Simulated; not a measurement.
# Zr3Se at 2 levels of theory: results, times and hardware

The system is a crystal of composition Zr3Se. A relaxation of cell and atoms at the r²SCAN level (8 atoms, 6×6×6 k mesh) took 3.1 min, on 2 threads of an Arm Neoverse V2.

Starting cell: 8 atoms, space group P6_322, edges of 6.144, 6.144 and 5.775 Å, angles of 90°, 90° and 120°, 23.60 Å³ per atom. Relaxation of cell and atoms, computed with an electronic-structure code. Settings: plane waves to 500 eV with PAW; a 6×6×6 k mesh; no spin polarisation. r²SCAN took 3.1 min on 2 threads of an Arm Neoverse V2. Result: relaxed volume 23.54 Å³/atom, no gap.

Starting cell: 8 atoms, space group P6_322, edges of 5.930, 5.930 and 5.476 Å, angles of 90°, 90° and 120°, 20.85 Å³ per atom. Relaxation of cell and atoms, run with an electronic-structure code. Settings: plane waves to 420 eV with PAW; a 6×6×4 k mesh; no spin polarisation. PBEsol took 72 s on 2 threads of an Arm Neoverse V2. Result: relaxed volume 22.82 Å³/atom, no gap.

The r²SCAN run was launched with `dft run input.yaml --threads 2 --pin off --max-ram 5120MiB --backend cpu --events-out ev --progress --plain --runs-dir out`.

Times are wall-clock times, each measured once on a host shared with other jobs, which makes it rough. The times of the program are those of a development build of December 2026. Results belong to these settings; their convergence is not shown here.
